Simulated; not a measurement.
# How long does PBE0 take for GaPH6?

GaPH6 has 8 atoms, and is taken here as neutral and with spin multiplicity 3, which need not be its ground state. A run at the PBE0-D4/def2-TZVP level (121 basis functions) took 4.2 s, on 4 threads of an Arm Neoverse V2. Every run below took under ten seconds.

Neighbour distances: Ga–P 2.52 Å, Ga–H 1.58 Å, P–H 1.41 Å. Single points, run with an electronic-structure code. Settings: def2-TZVP (121 functions); unrestricted; no search from other starts. Each one ran with 4 threads of an Arm Neoverse V2.
- PBE-D4 (started from an earlier run): 3.2 s; energy −2269.09914 hartree
- r²SCAN-D4 (started from an earlier run): 6.5 s; energy −2269.52190 hartree
- PBE0-D4: 4.2 s; energy −2269.17070 hartree

No ratio to PBE-D4 is drawn for r²SCAN-D4 or PBE0-D4, because of different settings or a start from an earlier run.

The PBE0-D4 run was launched with `dft run in.yaml --threads 4 --pin off --events-out ev --progress --plain --max-ram 3916MiB`.

Times are wall-clock times, each measured once on a host shared with other jobs, which makes it rough. The program was a development build of December 2026, and later builds may differ in speed. Results belong to these settings; their convergence is not shown here.
